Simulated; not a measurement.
# Zn16Se15S at 2 levels of theory: results, times and hardware

The system is an interface cell of composition Zn16Se15S. A run at the HSE06 level (32 atoms, 4×3×1 k mesh) needed 51 s, on one NVIDIA GB300 GPU and 8 threads of an Arm Neoverse V2. Every run below took under a minute.

Cell: 32 atoms, edges of 3.983, 5.633 and 31.694 Å, angles of 90°. Single point with forces, populations and analysis of states, run with an electronic-structure code. Settings: plane waves to 420 eV with PAW; a 4×3×1 k mesh; no spin polarisation. HSE06 took 51 s on one NVIDIA GB300 GPU and 8 threads of an Arm Neoverse V2. Result: gap 2.51 eV, largest force 0.031 eV/Å.

Another structure of this composition, at the start: 32 atoms, edges of 3.983, 5.633 and 31.696 Å, angles of 90°. Relaxation of the atoms and part of the cell, computed with an electronic-structure code. Further output: populations. Settings: plane waves to 420 eV with PAW; a 6×4×1 k mesh; no spin polarisation. PBEsol took 14 s on one NVIDIA GB300 GPU and 8 threads of an Arm Neoverse V2. Result: gap 1.25 eV.

The HSE06 run was launched with `dft run in.yaml --threads 8 --pin off --max-ram 118750MiB --runs-dir r --events-out ev --progress --plain --backend cuda --devices 0,`.

Each time is the wall time of a single run on a host shared with other jobs, which makes it rough. Other jobs may have used the GPU too. The times of the program are those of a development build of December 2026. Gaps lie between the cell's highest filled and lowest empty level on the k mesh. Results belong to these settings; their convergence is not shown here.
